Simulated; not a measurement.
# BH2SeSF: results and run times by method

BH2SeSF (SMILES F[Se+]1[BH2-]S1) has 6 atoms, and is taken here as neutral and with spin multiplicity 1. A run at the r²SCAN-D4/def2-SVP level (88 basis functions) finished in 5.1 s, on 2 threads of an Intel Xeon at 2.5 GHz (Skylake/Cascade Lake). Every run below took under ten seconds.

Neighbour distances include: Se–S 2.09 Å, Se–F 1.89 Å, B–Se 2.05 Å, B–S 1.89 Å. Single points, run with an electronic-structure code. Hardware for each run: 2 threads of an Intel Xeon at 2.5 GHz (Skylake/Cascade Lake).

| Method | Basis | Energy (hartree) | Wall time | Notes |
| --- | --- | --- | --- | --- |
| r²SCAN-D4 | def2-SVP (88 functions) | −2925.01724 | 5.1 s | no search from other starts |
| HF | STO-3G (39 functions) | −2890.26082 | 1.2 s |  |

No ratio is drawn from the two times, since the runs differ in settings.

The r²SCAN-D4/def2-SVP run was launched with `dft run input.yaml --threads 2 --pin off --max-ram 4350MiB --events-out events.jsonl --progress --plain --runs-dir runs`.

Each time is the wall time of a single run on a shared host, where other jobs can slow it. The program was a development build of December 2026, and later builds may differ in speed. Unless noted, its times include a search for a lower state from other starts. The results hold for the settings shown, and need not be converged.
